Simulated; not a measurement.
# What HF and r²SCAN cost for GaAlSnH3

GaAlSnH3 has 6 atoms, and is taken here as neutral and with spin multiplicity 2. A run at the r²SCAN-D4/def2-SVP level (91 basis functions) took 1.9 s, on 2 threads of an Intel Xeon 6975P-C (Granite Rapids).

Neighbour distances: Ga–Sn 2.81 Å, Al–Sn 2.67 Å, Al–H 1.61 Å. No bond of normal length joins GaAlSnH, H and H, which come within 2.20 Å. Single points, run with an electronic-structure code. Settings: unrestricted. Each one ran with 2 threads of an Intel Xeon 6975P-C (Granite Rapids).

| Method | Basis | Energy (hartree) | Wall time | Notes |
| --- | --- | --- | --- | --- |
| r²SCAN-D4 | def2-SVP (91 functions) | −2383.01058 | 1.9 s | no search from other starts; core potential |
| HF | STO-3G (57 functions) | −8104.80290 | 19 s |  |

No ratio is drawn from the two times, since the runs differ in settings. ⟨S²⟩ of the unrestricted determinant reaches 2.27, against 0.75 for a pure spin state.

The r²SCAN-D4/def2-SVP run was launched with `dft run input.yaml --threads 2 --pin off --max-ram 4350MiB --events-out events.jsonl --progress --plain --runs-dir runs`.

Times are wall-clock times, each measured once on a host shared with other jobs, which makes it rough. The times of the program are those of a development build of December 2026. Unless noted, its times include a search for a lower state from other starts. Results belong to these settings; their convergence is not shown here.
